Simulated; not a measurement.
Timings for AlBO: PBE, CCSD(T) and more

AlBO has 3 atoms, and is taken here with a charge of +1 and with spin multiplicity 2. A run at the CCSD(T)/def2-QZVPP level (184 basis functions) finished in 41 s, on 4 threads of an Arm Neoverse V2.

Neighbour distances: Al–O 1.76 Å, B–O 1.28 Å. Single points, computed with an electronic-structure code. Settings: unrestricted.

Method    Basis                       Energy (hartree)  Correlation energy (hartree)  Wall time  Hardware                                            Notes
PBE       cc-pVDZ (46 functions)      −341.94977        –                             1.4 s      1 thread, AMD EPYC 7R13 (Zen 3)
r²SCAN    cc-pVDZ (46 functions)      −342.11820        –                             3.5 s      1 thread, AMD EPYC 7R13 (Zen 3)
HF        cc-pVDZ (46 functions)      −341.21973        –                             0.85 s     1 thread, AMD EPYC 7R13 (Zen 3)
B3LYP     cc-pVDZ (46 functions)      −342.22786        –                             1.2 s      1 thread, AMD EPYC 7R13 (Zen 3)
PBE0      cc-pVDZ (46 functions)      −341.96862        –                             1.0 s      1 thread, AMD EPYC 7R13 (Zen 3)
ωB97M-V   cc-pVDZ (46 functions)      −342.16688        –                             4.1 s      1 thread, AMD EPYC 7R13 (Zen 3)
B2PLYP    cc-pVDZ (46 functions)      −342.00218        –                             1.7 s      1 thread, AMD EPYC 7R13 (Zen 3)                     7 frozen orbitals
RPA@PBE   cc-pVDZ (46 functions)      −341.63618        −0.45560                      2.2 s      1 thread, AMD EPYC 7R13 (Zen 3)                     7 frozen orbitals
CCSD(T)   cc-pVDZ (46 functions)      −341.50708        −0.28735                      3.7 s      1 thread, AMD EPYC 7R13 (Zen 3)                     7 frozen orbitals
CCSD(T)   def2-QZVPP (184 functions)  −341.64770        −0.37288                      41 s       4 threads, Arm Neoverse V2                          7 frozen orbitals
CCSDT(Q)  cc-pVDZ (46 functions)      −341.50923        −0.28950                      8.0 s      1 × NVIDIA H100 + 2 threads, AMD EPYC 7R13 (Zen 3)  7 frozen orbitals

No ratio to PBE/cc-pVDZ is drawn for the higher levels, because of different hardware or settings or searches for a lower state. CCSDT(Q)/cc-pVDZ lies 2.15 millihartree below CCSD(T)/cc-pVDZ.

The CCSD(T)/def2-QZVPP run was launched with:
    dft run in.yaml --threads 4 --pin off --events-out ev --progress --plain --max-ram 9574MiB

Times are wall-clock times, each measured once on a host shared with other jobs, which makes it rough. Other jobs may have used the GPU too. The times of the program are those of a development build of December 2026. Unless noted, its times include a search for a lower state from other starts. Results belong to these settings; their convergence is not shown here.
